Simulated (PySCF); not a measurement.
# How long does PBE0 take for C4H10F2N2?

C4H10F2N2 (SMILES NCCC(N)C(F)F) has 18 atoms, and is taken here as neutral and with spin multiplicity 1. An NMR calculation at the PBE0/pcSseg-1 level (186 basis functions) needed 30 s in PySCF, on 1 thread of an Arm Neoverse V2. Every run below took under a minute.

Neighbour distances include: C–F 1.36 Å, C–N 1.45 Å, C–C 1.53 to 1.54 Å, N–H 1.01 to 1.02 Å. NMR calculations with field gradients, run with PySCF 2.14.0 (with in-house routines). Settings: density fitting. Hardware for each run: 1 thread of an Arm Neoverse V2.

| Method | Basis | Mean C shielding (ppm) | Mean H shielding (ppm) | HOMO–LUMO gap (eV) | Wall time | Notes |
| --- | --- | --- | --- | --- | --- | --- |
| OLYP | pcSseg-0 (92 functions) | 117.5 | 31.21 | 5.45 | 13 s |  |
| PBE0 | pcSseg-1 (186 functions) | 120.0 | 29.64 | 8.07 | 30 s | also fields on a grid |

No ratio is drawn from the two times, since the runs differ in settings.

Times are wall-clock times, each measured once on a shared host, where other jobs can slow it. The results hold for the settings shown, and need not be converged.
